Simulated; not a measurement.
# AlH3O2ClF: results and run times by method

AlH3O2ClF has 8 atoms, and is taken here as neutral and with spin multiplicity 1. A geometry optimisation at the B3LYP-D4/6-31G* level (89 basis functions) finished in 24 s, on 2 threads of an Arm Neoverse V1.

Neighbour distances at the start: Al–F 1.68 Å, Al–O 1.70 Å, Cl–H 1.33 Å, O–H 0.96 to 0.97 Å. No bond of normal length joins AlH2O2F and HCl, which come within 2.12 Å. Geometry optimisation, run with an electronic-structure code. Settings: 6-31G* (89 functions). B3LYP-D4 took 24 s on 2 threads of an Arm Neoverse V1. Result: energy −954.90659 hartree, dipole 2.81 D.

Neighbour distances at the start: Al–F 1.67 Å, Al–O 1.67 Å, Cl–H 1.32 Å, O–H 0.94 Å. No bond of normal length joins AlH2O2F and HCl, which come within 2.12 Å. Geometry optimisation, run with an electronic-structure code. Settings: def2-SVP (93 functions). HF took 19 s on 1 thread of an Arm Neoverse V1. Result: energy −952.11196 hartree, dipole 1.77 D.

The B3LYP-D4/6-31G* run was launched with `dft run input.yaml --threads 2 --pin off --max-ram 3072MiB --backend cpu --events-out ev --progress --plain --runs-dir out`.

Each time is the wall time of a single run on a host shared with other jobs, which makes it rough. The times of the program are those of a development build of December 2026. Unless noted, its times include a search for a lower state from other starts. Results belong to these settings; their convergence is not shown here.
